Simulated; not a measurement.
# How long does CCSD(T) take for C2H6AlGa?

C2H6AlGa has 10 atoms, and is taken here as neutral and with spin multiplicity 1. A run at the CCSD(T)/def2-TZVPP level (236 basis functions) finished in 1.7 min, on 4 threads of an Arm Neoverse V1. Every run below took under five minutes.

Neighbour distances include: Ga–Al 2.65 Å, Ga–C 2.00 Å, Al–C 1.96 Å, Ga–H 1.56 Å. Single points, computed with an electronic-structure code. Hardware for each run: 4 threads of an Arm Neoverse V1.

| Method | Basis | Energy (hartree) | Correlation energy (hartree) | HOMO–LUMO gap (eV) | Dipole (D) | Wall time | Notes |
| --- | --- | --- | --- | --- | --- | --- | --- |
| LDA | def2-TZVPP (236 functions) | −2242.26967 | – | 3.44 | – | 1.3 s |  |
| revPBE-D4 | def2-TZVPP (236 functions) | −2246.91500 | – | 3.53 | – | 2.2 s |  |
| B97M-V | def2-TZVPP (236 functions) | −2246.69262 | – | 3.80 | – | 9.0 s |  |
| r²SCAN-D4 | def2-TZVPP (236 functions) | −2247.02641 | – | 3.97 | 0.58 | 6.0 s | also forces |
| HSE06-D4 | def2-TZVPP (236 functions) | −2246.63822 | – | 4.59 | – | 3.8 s |  |
| PBE0-D4 | def2-TZVPP (236 functions) | −2246.65036 | – | 5.35 | – | 3.3 s |  |
| r²SCANh-D4 | def2-TZVPP (236 functions) | −2247.01082 | – | 4.64 | – | 6.0 s |  |
| B2PLYP | def2-TZVPP (236 functions) | −2246.54994 | – | – | – | 6.0 s | 16 frozen orbitals |
| MP2 | def2-QZVPP (453 functions) | −2245.37580 | −0.93255 | – | – | 21 s | 16 frozen orbitals |
| RPA@PBE | def2-TZVPP (236 functions) | −2245.42665 | −1.09595 | – | – | 5.5 s | 16 frozen orbitals |
| CCSD(T) | def2-TZVPP (236 functions) | −2245.10882 | −0.71625 | – | – | 1.7 min | 16 frozen orbitals |

On like hardware and at like settings, B2PLYP/def2-TZVPP took about 4.6 times as long as LDA/def2-TZVPP, RPA@PBE/def2-TZVPP about 4.2 times and CCSD(T)/def2-TZVPP about 79 times. No ratio to LDA/def2-TZVPP is drawn for r²SCAN-D4/def2-TZVPP or MP2/def2-QZVPP, since the runs differ in settings.

The CCSD(T)/def2-TZVPP run was launched with `dft run in.yaml --threads 4 --pin off --events-out ev --progress --plain --max-ram 10444MiB`.

Times are wall-clock times, each measured once on a shared host, where other jobs can slow it. The program was a development build of December 2026, and later builds may differ in speed. Unless noted, its times include a search for a lower state from other starts. The results hold for the settings shown, and need not be converged.
